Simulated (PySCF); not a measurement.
Timings for C6H10BrN: BLYP and PBE0

C6H10BrN (SMILES CC(Br)CC(C)C#N) has 18 atoms, and is taken here as neutral and with spin multiplicity 1. A run at the PBE0/def2-SVP level (180 basis functions) took 13 s in PySCF, on 1 thread of an Arm Neoverse V2. Every run below took under a minute.

Neighbour distances: C–Br 1.99 Å, C–N 1.14 Å, C–C 1.45 to 1.54 Å, C–H 1.09 to 1.10 Å. Single points, run with PySCF 2.14.0 (with in-house routines). Settings: density fitting; continuum solvent, methanol. Each run used 1 thread of an Arm Neoverse V2.

Method  Basis                     Energy (hartree)  HOMO–LUMO gap (eV)  Dipole (D)  Wall time
BLYP    cc-pVDZ (175 functions)   −2863.41519       5.49                3.85        12 s
PBE0    def2-SVP (180 functions)  −2862.40005       7.90                4.02        13 s

No cost ratio is given, since the runs differ in settings.

Each time is the wall time of a single run on a host shared with other jobs, which makes it rough. The results hold for the settings shown, and need not be converged.
